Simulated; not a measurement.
# Timings for C3H5AlO: r²SCANh and PBE0-DH

C3H5AlO (SMILES C[C]1=[C](O)[AlH]1) has 10 atoms, and is taken here as neutral and with spin multiplicity 3, which need not be its ground state. A run at the PBE0-DH/cc-pVTZ-DK level (224 basis functions) finished in 97 s, on 2 threads of an Arm Neoverse V1.

Neighbour distances include: Al–C 1.85 to 1.86 Å, C–O 1.34 Å, C–C 1.38 to 1.49 Å, Al–H 1.57 Å. Single point with forces, run with an electronic-structure code. Settings: cc-pVTZ-DK (224 functions); unrestricted. PBE0-DH (9 frozen orbitals) took 97 s on 2 threads of an Arm Neoverse V1. Result: energy −434.99225 hartree.

Another geometry was used too. Neighbour distances include: Al–C 1.92 Å, C–O 1.29 Å, C–C 1.37 to 1.72 Å, Al–H 1.75 Å. No bond of normal length joins C3H4AlO and H, which come within 1.26 Å. The geometry need not be a minimum. Single point, run with an electronic-structure code. Settings: cc-pVTZ (224 functions); unrestricted. r²SCANh-D4 took 40 s on 2 threads of an Arm Neoverse V1. Result: energy −434.60126 hartree.

The PBE0-DH/cc-pVTZ-DK run was launched with `dft run in.yaml --threads 2 --pin off --events-out ev --progress --plain --max-ram 4352MiB`.

Times are wall-clock times, each measured once on a shared host, where other jobs can slow it. The times of the program are those of a development build of December 2026. Unless noted, its times include a search for a lower state from other starts. Results belong to these settings; their convergence is not shown here.
